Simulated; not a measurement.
# CH2MgO at 2 levels of theory: results, times and hardware

CH2MgO has 5 atoms, and is taken here as neutral and with spin multiplicity 1. A run at the r²SCAN-D4/def2-SVP level (56 basis functions) needed 1.9 s, on 1 thread of an Intel Xeon at 2.5 GHz (Skylake/Cascade Lake). Every run below took under ten seconds.

Neighbour distances: Mg–O 2.16 Å, Mg–C 2.37 Å, C–O 1.13 Å, Mg–H 1.60 to 1.64 Å. Single points, run with an electronic-structure code. Each one ran with 1 thread of an Intel Xeon at 2.5 GHz (Skylake/Cascade Lake).
- r²SCAN-D4 (def2-SVP, 56 functions; no search from other starts): 1.9 s; energy −314.27415 hartree
- HF (STO-3G, 21 functions): 0.25 s; energy −309.42972 hartree

No cost ratio is given, since the runs differ in settings.

The r²SCAN-D4/def2-SVP run was launched with `dft run input.yaml --threads 1 --pin off --max-ram 2610MiB --events-out events.jsonl --progress --plain --runs-dir runs`.

Each time is the wall time of a single run on a host shared with other jobs, which makes it rough. The program was a development build of December 2026, and later builds may differ in speed. Unless noted, its times include a search for a lower state from other starts. Results belong to these settings; their convergence is not shown here.
